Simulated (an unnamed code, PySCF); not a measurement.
# Si6H12 at 10 levels of theory: results, times and hardware

Si6H12 has 18 atoms, and is taken here as neutral and with spin multiplicity 1. A run at the CCSD(T)/def2-SVP level (168 basis functions) took 19 s in the unnamed code, on 4 threads of an AMD EPYC 7B13 (Zen 3), building on an earlier run.

Neighbour distances: Si–Si 2.35 Å, Si–H 1.50 Å. Single points, run with the unnamed code. Settings: no search from other starts. Each one ran with 4 threads of an AMD EPYC 7B13 (Zen 3).

| Method | Basis | Energy (hartree) | Correlation energy (hartree) | HOMO–LUMO gap (eV) | Wall time | Notes |
| --- | --- | --- | --- | --- | --- | --- |
| PBE-D4 | def2-TZVP (294 functions) | −1743.34298 | – | 5.23 | 4.2 s | started from an earlier run; also forces |
| r²SCAN-D4 | def2-TZVP (294 functions) | −1744.08084 | – | 5.61 | 6.5 s | started from an earlier run |
| HF | STO-3G (66 functions) | −1720.69601 | – | 16.66 | 0.35 s |  |
| CAM-B3LYP-D4 | def2-TZVP (294 functions) | −1744.27282 | – | 9.23 | 8.0 s | started from an earlier run |
| HSE06-D4 | def2-TZVP (294 functions) | −1743.48196 | – | 6.22 | 6.5 s | started from an earlier run |
| PBE0-D4 | def2-TZVP (294 functions) | −1743.52392 | – | 6.97 | 8.0 s | started from an earlier run |
| MP2 | def2-TZVP (294 functions) | −1741.34612 | −0.70007 | – | 6.0 s | 30 frozen orbitals; started from an earlier run |
| CCSD(T) | def2-SVP (168 functions) | −1740.77241 | −0.73474 | – | 19 s | 30 frozen orbitals; started from an earlier run |

No ratio to PBE-D4/def2-TZVP is drawn for the higher levels, since the runs differ in settings.

Neighbour distances: Si–Si 2.35 Å, Si–H 1.50 Å. NMR calculations, run with PySCF 2.14.0 (with in-house routines). Settings: pcSseg-1 (204 functions); density fitting. Each one ran with 1 thread of an Arm Neoverse V2.

| Method | Mean H shielding (ppm) | HOMO–LUMO gap (eV) |
| --- | --- | --- |
| KT3 | 27.73 | 5.51 |
| B3LYP | 27.81 | 6.81 |

The CCSD(T)/def2-SVP run was launched with `dft run in.yaml --threads 4 --pin off --events-out ev --progress --plain --max-ram 4787MiB`.

Each time is the wall time of a single run on a shared host, where other jobs can slow it. The times of the unnamed code are those of a development build of December 2026. Results belong to these settings; their convergence is not shown here.
